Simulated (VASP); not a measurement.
The cost of calculations on CmAs

The system is a crystal of composition CmAs. A run at the r²SCAN level (2 atoms, 10×10×10 k mesh) took 13 min in VASP, with 1 MPI rank on an Intel Xeon (Emerald Rapids).

Cell: 2 atoms, space group P4/mmm, edges of 3.738, 3.738 and 3.349 Å, angles of 90°, 23.40 Å³ per atom. Single points with forces and stress, run with VASP 6.6.1. Settings: a 10×10×10 k mesh.

Method  Basis                 Gap (eV)  Pressure (GPa)  Net moment (μB)  Wall time  Hardware                                 Notes
PBE     PAW (As, Cm), 500 eV  none      −10.9           –                1.7 min    1 MPI rank, AMD EPYC (Zen 5)             no spin polarisation
r²SCAN  PAW (As, Cm), 800 eV  none      −0.4            7.19             13 min     1 MPI rank, Intel Xeon (Emerald Rapids)  spin-polarised; also populations and fields on a grid

No ratio is drawn from the two times, since the runs differ in hardware and settings. The time of r²SCAN includes a first step with PBE, which took 4.1 min.

Each step of the r²SCAN run was launched with:
    mpirun -np 1 vasp_std > vasp.out

Times are wall-clock times, each measured once on a shared host, where other jobs can slow it. Some runs may not have reached the lowest state. The results hold for the settings shown, and need not be converged.
